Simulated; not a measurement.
# How long does CCSD(T) take for C6H20In2N2?

C6H20In2N2 has 30 atoms, and is taken here as neutral and with spin multiplicity 1. A run at the CCSD(T)/def2-SVP level (264 basis functions) finished in 37 s, on one NVIDIA H100 GPU and 2 threads of an AMD EPYC 7R13 (Zen 3), building on an earlier run.

Neighbour distances include: In–In 3.34 Å, In–N 2.27 Å, In–C 2.18 to 2.19 Å, C–N 1.47 Å. Single points, run with an electronic-structure code. Settings: no search from other starts. Hardware for each run: one NVIDIA H100 GPU and 2 threads of an AMD EPYC 7R13 (Zen 3).

| Method | Basis | Energy (hartree) | Correlation energy (hartree) | HOMO–LUMO gap (eV) | Dipole (D) | Wall time | Notes |
| --- | --- | --- | --- | --- | --- | --- | --- |
| PBE-D4 | def2-SVP (264 functions) | −729.75825 | – | 4.77 | – | 18 s | core potential; started from an earlier run |
| r²SCAN-D4 | def2-TZVP (468 functions) | −730.56384 | – | 5.06 | 0.14 | 19 s | density fitting; core potential; started from an earlier run; also forces |
| HF | STO-3G (114 functions) | −11709.53004 | – | 16.53 | – | 16 s |  |
| PBE0-D4 | def2-SVP (264 functions) | −729.82096 | – | 6.84 | – | 19 s | core potential; started from an earlier run |
| MP2 | def2-TZVP (468 functions) | −728.39195 | −2.07312 | – | – | 20 s | 16 frozen orbitals; core potential; started from an earlier run |
| RPA@PBE | def2-TZVP (468 functions) | −729.48230 | −3.28838 | – | – | 23 s | 16 frozen orbitals; core potential; started from an earlier run |
| CCSD(T) | def2-SVP (264 functions) | −727.53675 | −1.60954 | – | – | 37 s | 16 frozen orbitals; core potential; started from an earlier run |

No ratio to PBE-D4/def2-SVP is drawn for the higher levels, because of different settings or a start from an earlier run. A busy host probably lengthened these runs.

The CCSD(T)/def2-SVP run was launched with `dft run in.yaml --threads 2 --pin off --events-out ev --progress --plain --max-ram 32768MiB --backend cuda --devices 0, --max-vram 18GiB`.

Each time is the wall time of a single run on a shared host, where other jobs can slow it. Other jobs may have used the GPU too. The times of the program are those of a development build of December 2026. Results belong to these settings; their convergence is not shown here.
